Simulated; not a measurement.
Timings for C5H13BO: PBE, CCSD(T) and more

C5H13BO has 20 atoms, and is taken here with a charge of +1 and with spin multiplicity 2. A run at the CCSD(T)/def2-SVP level (163 basis functions) took 9.9 min, on 4 threads of an Arm Neoverse V1, building on an earlier run.

Neighbour distances include: C–O 1.41 Å, B–O 1.37 Å, C–C 1.53 to 1.54 Å, B–C 1.58 to 1.59 Å. Single points, run with an electronic-structure code. Settings: unrestricted; no search from other starts. Each one ran with 4 threads of an Arm Neoverse V1.

Method        Basis                      Energy (hartree)  Correlation energy (hartree)  Wall time  Notes
PBE-D4        def2-TZVP (295 functions)  −297.86232        –                             7.5 s      started from an earlier run
CAM-B3LYP-D4  def2-TZVP (295 functions)  −298.08744        –                             19 s       started from an earlier run
PBE0-D4       def2-TZVP (295 functions)  −297.89107        –                             14 s
CCSD(T)       def2-SVP (163 functions)   −297.04233        −1.10133                      9.9 min    7 frozen orbitals; started from an earlier run

No ratio to PBE-D4/def2-TZVP is drawn for CAM-B3LYP-D4/def2-TZVP, PBE0-D4/def2-TZVP or CCSD(T)/def2-SVP, because of different settings or a start from an earlier run.

The starting geometry is the same as above. Geometry optimisation, run with an electronic-structure code. Settings: def2-SVP (163 functions); unrestricted; no search from other starts. r²SCAN-D4 took 44 s on 4 threads of an Arm Neoverse V1. Result: energy −297.76456 hartree.

The CCSD(T)/def2-SVP run was launched with:
    dft run in.yaml --threads 4 --pin off --events-out ev --progress --plain --max-ram 4787MiB

Times are wall-clock times, each measured once on a host shared with other jobs, which makes it rough. The times of the program are those of a development build of December 2026. The results hold for the settings shown, and need not be converged.
